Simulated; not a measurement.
# The cost of calculations on BH2OBrCl2

BH2OBrCl2 has 7 atoms, and is taken here as neutral and with spin multiplicity 1. A run at the CCSD(T)/def2-TZVPP level (222 basis functions) needed 81 s, on 8 threads of an Arm Neoverse V2. Every run below took under five minutes.

Neighbour distances: B–Br 2.00 Å, B–Cl 1.79 to 1.81 Å, B–O 1.64 Å, O–H 0.97 Å. The geometry need not be a minimum. Single points, run with an electronic-structure code. Each run used 8 threads of an Arm Neoverse V2.

| Method | Basis | Energy (hartree) | Correlation energy (hartree) | HOMO–LUMO gap (eV) | Wall time | Notes |
| --- | --- | --- | --- | --- | --- | --- |
| LDA | def2-TZVPP (222 functions) | −3588.68949 | – | – | 0.91 s |  |
| PBE-D4 | def2-TZVPP (222 functions) | −3595.15762 | – | – | 1.6 s |  |
| B97M-V | def2-TZVPP (222 functions) | −3595.31944 | – | – | 4.6 s |  |
| r²SCAN-D4 | def2-TZVPP (222 functions) | −3595.90762 | – | – | 2.7 s |  |
| HF | STO-3G (48 functions) | −3553.33991 | – | – | 0.20 s |  |
| B3LYP-D4 | def2-TZVPP (222 functions) | −3596.10111 | – | – | 1.9 s |  |
| PBE0-D4 | def2-TZVPP (222 functions) | −3595.32616 | – | 7.43 | 2.2 s |  |
| ωB97M-V | def2-TZVPP (222 functions) | −3595.81398 | – | – | 5.5 s |  |
| PBE-QIDH | def2-TZVPP (222 functions) | −3594.83484 | – | – | 3.6 s | 21 frozen orbitals |
| MP2 | def2-QZVPP (403 functions) | −3593.80007 | −1.40713 | – | 12 s | 21 frozen orbitals |
| RPA@PBE | def2-TZVPP (222 functions) | −3593.83849 | −1.58379 | – | 3.2 s | 21 frozen orbitals |
| CCSD(T) | def2-TZVPP (222 functions) | −3593.41382 | −1.09967 | – | 81 s | 21 frozen orbitals |

At the same numerical settings on the same kind of machine, PBE-QIDH/def2-TZVPP took about 2.3 times as long as PBE-D4/def2-TZVPP, RPA@PBE/def2-TZVPP about 2.0 times and CCSD(T)/def2-TZVPP about 52 times. No ratio to PBE-D4/def2-TZVPP is drawn for MP2/def2-QZVPP, since the runs differ in settings.

The CCSD(T)/def2-TZVPP run was launched with `dft run in.yaml --threads 8 --pin off --events-out ev --progress --plain --max-ram 19148MiB`.

Each time is the wall time of a single run on a shared host, where other jobs can slow it. The program was a development build of December 2026, and later builds may differ in speed. Unless noted, its times include a search for a lower state from other starts. Results belong to these settings; their convergence is not shown here.
